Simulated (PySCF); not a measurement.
# How long does PBE0 take for C7H10O3?

C7H10O3 (SMILES C=CCOC(=O)OCC=C) has 20 atoms, and is taken here as neutral and with spin multiplicity 1. An NMR calculation at the PBE0/pcSseg-1 level (220 basis functions) took 50 s in PySCF, on 1 thread of an Intel Xeon Platinum 8259CL (Cascade Lake). Every run below took under five minutes.

Neighbour distances: C–O 1.20 to 1.43 Å, C–C 1.33 to 1.50 Å, C–H 1.09 to 1.10 Å. NMR calculations, run with PySCF 2.14.0 (with in-house routines). Settings: pcSseg-1 (220 functions); density fitting. Each run used 1 thread of an Intel Xeon Platinum 8259CL (Cascade Lake).
- PBE0 (continuum solvent, water): 50 s; mean C shielding 63.6 ppm, mean H shielding 25.83 ppm, HOMO–LUMO gap 7.66 eV
- WP04 (continuum solvent, chloroform): 51 s; mean C shielding 52.2 ppm, mean H shielding 26.41 ppm, HOMO–LUMO gap 6.59 eV
- ωB97X-D (continuum solvent, chloroform): 66 s; mean C shielding 63.5 ppm, mean H shielding 26.02 ppm, HOMO–LUMO gap 11.39 eV

No ratio to PBE0 is drawn for WP04 or ωB97X-D, since the runs differ in settings.

Times are wall-clock times, each measured once on a shared host, where other jobs can slow it. The results hold for the settings shown, and need not be converged.
